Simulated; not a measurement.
# What PBE and PBE0 cost for Ge3S6

Ge3S6 has 9 atoms, and is taken here as neutral and with spin multiplicity 1. A run at the PBE0-D4/def2-TZVP level (366 basis functions) needed 38 s, on 4 threads of an Arm Neoverse V1, building on an earlier run.

Neighbour distances: Ge–S 2.02 to 2.42 Å, S–S 2.06 Å. Single points, run with an electronic-structure code. Settings: def2-TZVP (366 functions); no search from other starts; started from an earlier run. Hardware for each run: 4 threads of an Arm Neoverse V1.
- PBE-D4 (also forces): 14 s; energy −8618.56210 hartree, HOMO–LUMO gap 2.21 eV, dipole 2.82 D
- r²SCAN-D4: 28 s; energy −8620.29508 hartree, HOMO–LUMO gap 2.47 eV
- PBE0-D4: 38 s; energy −8618.87857 hartree, HOMO–LUMO gap 3.91 eV

No ratio to PBE-D4 is drawn for r²SCAN-D4 or PBE0-D4, since the runs differ in settings.

The PBE0-D4 run was launched with `dft run in.yaml --threads 4 --pin off --events-out ev --progress --plain --max-ram 6963MiB`.

Times are wall-clock times, each measured once on a host shared with other jobs, which makes it rough. The times of the program are those of a development build of December 2026. Results belong to these settings; their convergence is not shown here.
